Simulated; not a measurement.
# What HF and r²SCAN cost for ZnSiNH4

ZnSiNH4 (SMILES [NH3+][Si][ZnH]) has 7 atoms, and is taken here with a charge of +1 and with spin multiplicity 3, which need not be its ground state. A run at the r²SCAN-D4/def2-SVP level (83 basis functions) needed 4.2 s, on 1 thread of an Intel Xeon Platinum 8259CL (Cascade Lake). Every run below took under a minute.

Neighbour distances: Zn–Si 2.41 Å, Si–N 2.05 Å, Zn–H 1.52 Å, N–H 1.02 Å. Single points, run with an electronic-structure code. Settings: unrestricted. Hardware for each run: 1 thread of an Intel Xeon Platinum 8259CL (Cascade Lake).
- r²SCAN-D4 (def2-SVP, 83 functions; no search from other starts): 4.2 s; energy −2125.25528 hartree
- HF (STO-3G, 36 functions): 20 s; energy −2098.95661 hartree

No ratio is drawn from the two times, since the runs differ in settings. ⟨S²⟩ of the unrestricted determinant reaches 3.58, against 2.00 for a pure spin state.

The r²SCAN-D4/def2-SVP run was launched with `dft run input.yaml --threads 1 --pin off --max-ram 2610MiB --events-out events.jsonl --progress --plain --runs-dir runs`.

Times are wall-clock times, each measured once on a host shared with other jobs, which makes it rough. The program was a development build of December 2026, and later builds may differ in speed. Unless noted, its times include a search for a lower state from other starts. The results hold for the settings shown, and need not be converged.
